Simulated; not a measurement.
# What PBE and r²SCAN cost for Hf2ZrSe6

The system is a crystal of composition Hf2ZrSe6. A run at the r²SCAN level (9 atoms, 6×6×6 k mesh) took 13 min, on 1 thread of an Arm Neoverse V1.

Cell: 9 atoms, space group R-3, edges of 7.954 Å, angles of 48.6°, 28.89 Å³ per atom. Single points, run with an electronic-structure code. Settings: a 6×6×6 k mesh; no spin polarisation. Each one ran with 1 thread of an Arm Neoverse V1.

| Method | Basis | Gap (eV) | Pressure (GPa) | Largest force (eV/Å) | Wall time | Notes |
| --- | --- | --- | --- | --- | --- | --- |
| PBE | PAW, 420 eV | 0.50 | – | – | 97 s | started from an earlier run; also analysis of states |
| r²SCAN | PAW, 500 eV | 0.82 | −0.9 | 0.192 | 13 min | also forces, stress, bands on a path, DOS, Bader charges, populations and fields on a grid |

No ratio is drawn from the two times, since the runs differ in settings.

The r²SCAN run was launched with `dft run input.yaml --threads 1 --pin off --max-ram 2560MiB --backend cpu --events-out ev --progress --plain --runs-dir out`.

Times are wall-clock times, each measured once on a host shared with other jobs, which makes it rough. The times of the program are those of a development build of December 2026. Gaps are read on the k mesh, which can miss the band edges. Results belong to these settings; their convergence is not shown here.
